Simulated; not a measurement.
What PBE and CCSD(T) cost for AlH4O2F

AlH4O2F has 8 atoms, and is taken here as neutral and with spin multiplicity 1. A run at the CCSD(T)/def2-TZVPP level (191 basis functions) finished in 46 s, on 2 threads of an Intel Xeon Platinum 8488C (Sapphire Rapids). Every run below took under a minute.

Neighbour distances include: Al–F 2.12 Å, Al–O 1.69 Å, Al–H 1.60 Å, F–H 0.93 Å. Single points, computed with an electronic-structure code. Hardware for each run: 2 threads of an Intel Xeon Platinum 8488C (Sapphire Rapids).

Method     Basis                       Energy (hartree)  Correlation energy (hartree)  HOMO–LUMO gap (eV)  Wall time  Notes
BLYP-D4    def2-TZVPP (191 functions)  −495.34893        –                             –                   1.5 s
PBE-D4     def2-TZVPP (191 functions)  −494.97624        –                             –                   1.8 s
B97M-V     def2-TZVPP (191 functions)  −495.22929        –                             –                   4.7 s
r²SCAN-D4  def2-TZVPP (191 functions)  −495.23085        –                             –                   2.6 s
HF         STO-3G (28 functions)       −487.08395        –                             –                   0.15 s
B3LYP-D4   def2-TZVPP (191 functions)  −495.40612        –                             –                   2.5 s
PBE0-D4    def2-TZVPP (191 functions)  −494.99888        –                             8.20                2.4 s
ωB97M-V    def2-TZVPP (191 functions)  −495.28127        –                             –                   5.5 s
B2PLYP     def2-TZVPP (191 functions)  −495.10942        –                             –                   3.8 s      8 frozen orbitals
MP2        def2-QZVPP (361 functions)  −494.59108        −0.91528                      –                   13 s       8 frozen orbitals
RPA@PBE    def2-TZVPP (191 functions)  −494.90336        −1.29628                      –                   4.1 s      8 frozen orbitals
CCSD(T)    def2-TZVPP (191 functions)  −494.53798        −0.88241                      –                   46 s       8 frozen orbitals

With matching settings and hardware, B2PLYP/def2-TZVPP took about 2.1 times as long as PBE-D4/def2-TZVPP, RPA@PBE/def2-TZVPP about 2.3 times and CCSD(T)/def2-TZVPP about 26 times. No ratio to PBE-D4/def2-TZVPP is drawn for MP2/def2-QZVPP, since the runs differ in settings.

The CCSD(T)/def2-TZVPP run was launched with:
    dft run in.yaml --threads 2 --pin off --events-out ev --progress --plain --max-ram 4352MiB

Each time is the wall time of a single run on a host shared with other jobs, which makes it rough. The program was a development build of December 2026, and later builds may differ in speed. Unless noted, its times include a search for a lower state from other starts. The results hold for the settings shown, and need not be converged.
